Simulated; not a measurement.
# How long does MP2 take for Ti3Si3?

Ti3Si3 has 6 atoms, and is taken here as neutral and with spin multiplicity 3, which need not be its ground state. A run at the MP2/def2-TZVP level (246 basis functions) finished in 55 s, on 4 threads of an AMD EPYC 7B13 (Zen 3), building on an earlier run. Every run below took under five minutes.

Neighbour distances: Ti–Ti 2.56 to 2.95 Å, Ti–Si 2.41 to 2.47 Å, Si–Si 2.58 Å. Single points, computed with an electronic-structure code. Settings: unrestricted; no search from other starts. Each one ran with 4 threads of an AMD EPYC 7B13 (Zen 3).

| Method | Basis | Energy (hartree) | Correlation energy (hartree) | Wall time | Notes |
| --- | --- | --- | --- | --- | --- |
| PBE-D4 | def2-TZVP (246 functions) | −3415.79015 | – | 10 s | started from an earlier run |
| revPBE-D4 | def2-TZVP (246 functions) | −3416.41888 | – | 9.5 s | started from an earlier run |
| r²SCAN-D4 | def2-TZVP (246 functions) | −3416.66828 | – | 62 s | started from an earlier run |
| HF | STO-3G (81 functions) | −3375.84891 | – | 4.2 s |  |
| HSE06-D4 | def2-TZVP (246 functions) | −3415.79272 | – | 42 s | started from an earlier run |
| PBE0-D4 | def2-TZVP (246 functions) | −3415.83405 | – | 2.0 min | started from an earlier run |
| MP2 | def2-TZVP (246 functions) | −3413.10634 | −1.25150 | 55 s | 30 frozen orbitals; started from an earlier run |

No ratio to PBE-D4/def2-TZVP is drawn for the higher levels, because of a start from an earlier run. ⟨S²⟩ of the unrestricted determinant reaches 5.37, against 2.00 for a pure spin state.

The MP2/def2-TZVP run was launched with `dft run in.yaml --threads 4 --pin off --events-out ev --progress --plain --max-ram 4787MiB`.

Each time is the wall time of a single run on a host shared with other jobs, which makes it rough. The times of the program are those of a development build of December 2026. The results hold for the settings shown, and need not be converged.
